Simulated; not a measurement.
# The cost of calculations on C2H2FZn

C2H2FZn has 6 atoms, and is taken here as neutral and with spin multiplicity 2. A run at the r²SCAN-D4/def2-SVP level (83 basis functions) took 2.4 s, on 1 thread of an Intel Xeon 6975P-C (Granite Rapids).

Neighbour distances include: Zn–F 1.74 Å, Zn–C 1.96 Å, C–C 1.20 Å, Zn–H 1.50 Å. Single points, computed with an electronic-structure code. Settings: unrestricted. Each run used 1 thread of an Intel Xeon 6975P-C (Granite Rapids).
- r²SCAN-D4 (def2-SVP, 83 functions; no search from other starts): 2.4 s; energy −1956.00266 hartree
- HF (STO-3G, 35 functions): 3.9 s; energy −1931.37500 hartree

No cost ratio is given, since the runs differ in settings. ⟨S²⟩ of the unrestricted determinant reaches 1.99, against 0.75 for a pure spin state.

The r²SCAN-D4/def2-SVP run was launched with `dft run input.yaml --threads 1 --pin off --max-ram 2610MiB --events-out events.jsonl --progress --plain --runs-dir runs`.

Each time is the wall time of a single run on a shared host, where other jobs can slow it. The times of the program are those of a development build of December 2026. Unless noted, its times include a search for a lower state from other starts. Results belong to these settings; their convergence is not shown here.
